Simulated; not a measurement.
# How long does HSE06 take for W18CuSe36?

The system is a supercell of composition W18CuSe36 with a charge of −1 per cell. A run at the HSE06 level (55 atoms, 1×1×1 shifted k mesh) took 1.7 min, on one NVIDIA H100 GPU and 2 threads of an AMD EPYC 7R13 (Zen 3), building on an earlier run. Every run below took under five minutes.

Cell: 55 atoms, edges of 9.750, 9.750 and 12.826 Å, angles of 90°, 90° and 120°, 19.20 Å³ per atom. Single points with forces, computed with an electronic-structure code. Settings: a 1×1×1 shifted k mesh; no spin polarisation. Each one ran with one NVIDIA H100 GPU and 2 threads of an AMD EPYC 7R13 (Zen 3).
- PBE (plane waves to 550 eV with PAW (an earlier set)): 15 s; gap 0.23 eV, largest force 0.024 eV/Å
- r²SCAN (plane waves to 500 eV with PAW (an earlier set)): 15 s; gap 0.24 eV, largest force 0.412 eV/Å
- HSE06 (plane waves to 420 eV with PAW (an earlier set); started from an earlier run; also populations and analysis of states): 1.7 min; largest force 0.588 eV/Å

No ratio to PBE is drawn for r²SCAN or HSE06, since the runs differ in settings. At one k point in this cell, the results of HSE06 may be off.

Each time is the wall time of a single run on a host shared with other jobs, which makes it rough. Other jobs may have used the GPU too. The times of the program are those of a development build of December 2026. Gaps lie between the cell's highest filled and lowest empty level on the k mesh. The 1×1×1 mesh is coarse, and a denser one would cost more. Results belong to these settings; their convergence is not shown here.
